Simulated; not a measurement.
# Al3N3: results and run times by method

Al3N3 has 6 atoms, and is taken here with a charge of +1 and with spin multiplicity 2. A run at the PBE-QIDH/def2-TZVP level (204 basis functions) needed 13 s, on 4 threads of an Arm Neoverse V1, building on an earlier run.

Neighbour distances: Al–Al 2.70 Å, Al–N 1.75 to 1.92 Å, N–N 1.42 Å. Single points, computed with an electronic-structure code. Settings: unrestricted; no search from other starts. Each one ran with 4 threads of an Arm Neoverse V1.

| Method | Basis | Energy (hartree) | Wall time | Notes |
| --- | --- | --- | --- | --- |
| BLYP-D4 | def2-TZVP (204 functions) | −891.32736 | 11 s | started from an earlier run |
| PBE-D4 | def2-TZVP (204 functions) | −890.73728 | 5.5 s | started from an earlier run; also forces |
| r²SCAN-D4 | def2-TZVP (204 functions) | −891.14803 | 11 s | started from an earlier run |
| HF | STO-3G (42 functions) | −878.10262 | 0.45 s |  |
| PBE0-D4 | def2-TZVP (204 functions) | −890.77352 | 8.0 s | started from an earlier run |
| PBE-QIDH | def2-TZVP (204 functions) | −890.45579 | 13 s | 18 frozen orbitals; started from an earlier run |

No ratio to PBE-D4/def2-TZVP is drawn for r²SCAN-D4/def2-TZVP, PBE0-D4/def2-TZVP or PBE-QIDH/def2-TZVP, since the runs differ in settings. ⟨S²⟩ of the unrestricted determinant reaches 2.78, against 0.75 for a pure spin state.

The PBE-QIDH/def2-TZVP run was launched with `dft run in.yaml --threads 4 --pin off --events-out ev --progress --plain --max-ram 4787MiB`.

Each time is the wall time of a single run on a shared host, where other jobs can slow it. The program was a development build of December 2026, and later builds may differ in speed. The results hold for the settings shown, and need not be converged.
